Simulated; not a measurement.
# C2H7GaO2: results and run times by method

C2H7GaO2 has 12 atoms, and is taken here as neutral and with spin multiplicity 1. A run at the CCSD(T)/def2-TZVPP level (270 basis functions) finished in 3.1 min, on 4 threads of an Intel Xeon Platinum 8581C (Emerald Rapids). Every run below took under five minutes.

Neighbour distances include: Ga–O 2.23 Å, Ga–C 2.03 Å, C–O 1.42 to 1.45 Å, C–C 1.51 Å. Single points, run with an electronic-structure code. Each one ran with 4 threads of an Intel Xeon Platinum 8581C (Emerald Rapids).

| Method | Basis | Energy (hartree) | Correlation energy (hartree) | HOMO–LUMO gap (eV) | Dipole (D) | Wall time | Notes |
| --- | --- | --- | --- | --- | --- | --- | --- |
| BLYP-D4 | def2-TZVPP (270 functions) | −2155.80268 | – | 4.50 | – | 1.8 s |  |
| revPBE-D4 | def2-TZVPP (270 functions) | −2155.59901 | – | 4.61 | – | 1.8 s |  |
| B97M-V | def2-TZVPP (270 functions) | −2155.37549 | – | 5.06 | – | 7.0 s |  |
| r²SCAN-D4 | def2-TZVPP (270 functions) | −2155.65611 | – | 5.22 | 4.01 | 3.9 s | also forces |
| HSE06-D4 | def2-TZVPP (270 functions) | −2155.27119 | – | 5.87 | – | 3.2 s |  |
| LC-ωPBE | def2-TZVPP (270 functions) | −2155.40739 | – | 11.40 | – | 2.6 s |  |
| PBE0-D4 | def2-TZVPP (270 functions) | −2155.28407 | – | 6.63 | – | 2.9 s |  |
| B2PLYP | def2-TZVPP (270 functions) | −2155.24828 | – | – | – | 5.5 s | 13 frozen orbitals |
| MP2 | def2-QZVPP (527 functions) | −2154.26527 | −1.37258 | – | – | 25 s | 13 frozen orbitals |
| RPA@PBE | def2-TZVPP (270 functions) | −2154.44946 | −1.68334 | – | – | 5.0 s | 13 frozen orbitals |
| CCSD(T) | def2-TZVPP (270 functions) | −2153.97373 | −1.13209 | – | – | 3.1 min | 13 frozen orbitals |

At the same numerical settings on the same kind of machine, B2PLYP/def2-TZVPP took about 3.0 times as long as BLYP-D4/def2-TZVPP, RPA@PBE/def2-TZVPP about 2.8 times and CCSD(T)/def2-TZVPP about 100 times. No ratio to BLYP-D4/def2-TZVPP is drawn for r²SCAN-D4/def2-TZVPP or MP2/def2-QZVPP, since the runs differ in settings.

The CCSD(T)/def2-TZVPP run was launched with `dft run in.yaml --threads 4 --pin off --events-out ev --progress --plain --max-ram 10444MiB`.

Times are wall-clock times, each measured once on a host shared with other jobs, which makes it rough. The program was a development build of December 2026, and later builds may differ in speed. Unless noted, its times include a search for a lower state from other starts. The results hold for the settings shown, and need not be converged.
